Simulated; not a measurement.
# HfH2SOF2: results and run times by method

HfH2SOF2 (SMILES [OH][Hf]([F])([F])[SH]) has 7 atoms, and is taken here as neutral and with spin multiplicity 1. A run at the CCSD(T)/def2-TZVPP level (219 basis functions) needed 2.8 min, on 4 threads of an Arm Neoverse V2.

Neighbour distances include: Hf–S 2.46 Å, Hf–F 1.90 Å, Hf–O 1.90 Å, S–H 1.35 Å. Single points, computed with an electronic-structure code. Settings: core potential. Hardware for each run: 4 threads of an Arm Neoverse V2.

| Method | Basis | Energy (hartree) | Correlation energy (hartree) | HOMO–LUMO gap (eV) | Dipole (D) | Wall time | Notes |
| --- | --- | --- | --- | --- | --- | --- | --- |
| LDA | def2-TZVPP (219 functions) | −719.47686 | – | 4.69 | – | 1.1 s |  |
| revPBE-D4 | def2-TZVPP (219 functions) | −722.66237 | – | 4.83 | – | 1.9 s |  |
| B97M-V | def2-TZVPP (219 functions) | −722.58003 | – | 5.33 | – | 8.5 s |  |
| r²SCAN-D4 | def2-TZVPP (219 functions) | −722.65257 | – | 5.32 | 3.31 | 4.9 s | also forces |
| CAM-B3LYP-D4 | def2-TZVPP (219 functions) | −722.67822 | – | 9.11 | – | 2.9 s |  |
| HSE06-D4 | def2-TZVPP (219 functions) | −722.32772 | – | 6.10 | – | 3.0 s |  |
| PBE0-D4 | def2-TZVPP (219 functions) | −722.34788 | – | 6.88 | – | 2.8 s |  |
| B2PLYP | def2-TZVPP (219 functions) | −722.39127 | – | – | – | 4.8 s | 8 frozen orbitals |
| MP2 | def2-QZVPP (382 functions) | −721.76147 | −1.37334 | – | – | 9.5 s | 8 frozen orbitals |
| RPA@PBE | def2-TZVPP (219 functions) | −722.15246 | −1.87388 | – | – | 5.5 s | 8 frozen orbitals |
| CCSD(T) | def2-TZVPP (219 functions) | −721.65947 | −1.29622 | – | – | 2.8 min | 8 frozen orbitals |

On like hardware and at like settings, B2PLYP/def2-TZVPP took about 4.4 times as long as LDA/def2-TZVPP, RPA@PBE/def2-TZVPP about 5.0 times and CCSD(T)/def2-TZVPP about 150 times. No ratio to LDA/def2-TZVPP is drawn for r²SCAN-D4/def2-TZVPP or MP2/def2-QZVPP, since the runs differ in settings.

The CCSD(T)/def2-TZVPP run was launched with `dft run in.yaml --threads 4 --pin off --events-out ev --progress --plain --max-ram 10444MiB`.

Each time is the wall time of a single run on a host shared with other jobs, which makes it rough. The times of the program are those of a development build of December 2026. Unless noted, its times include a search for a lower state from other starts. The results hold for the settings shown, and need not be converged.
